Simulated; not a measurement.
# How long does HSE06 take for KS?

The system is a crystal of composition KS. A run at the HSE06 level (2 atoms, 6×6×6 k mesh) needed 2.2 min, on 1 thread of an Arm Neoverse N1. Every run below took under five minutes.

Cell: 2 atoms, space group Fm-3m, edges of 4.604 Å, angles of 60°, 34.50 Å³ per atom. Single points with forces and stress, computed with an electronic-structure code. Each one ran with 1 thread of an Arm Neoverse N1.
- PBE (plane waves to 420 eV with PAW; 12×12×12 mesh; no spin polarisation): 5.9 s; no gap, pressure −0.2 GPa
- r²SCAN (plane waves to 500 eV with PAW; 12×12×12 mesh; no spin polarisation): 16 s; no gap, pressure −0.8 GPa
- HSE06 (plane waves to 420 eV with PAW; 6×6×6 mesh; spin-polarised; also populations): 2.2 min; no gap, pressure −0.3 GPa, net moment 1.00 μB

No ratio to PBE is drawn for r²SCAN or HSE06, since the runs differ in settings.

The HSE06 run was launched with `dft run input.yaml --threads 1 --pin off --max-ram 2560MiB --backend cpu --events-out ev --progress --plain --runs-dir out`.

Each time is the wall time of a single run on a host shared with other jobs, which makes it rough. The program was a development build of December 2026, and later builds may differ in speed. Some runs may not have reached the lowest state. The results hold for the settings shown, and need not be converged.
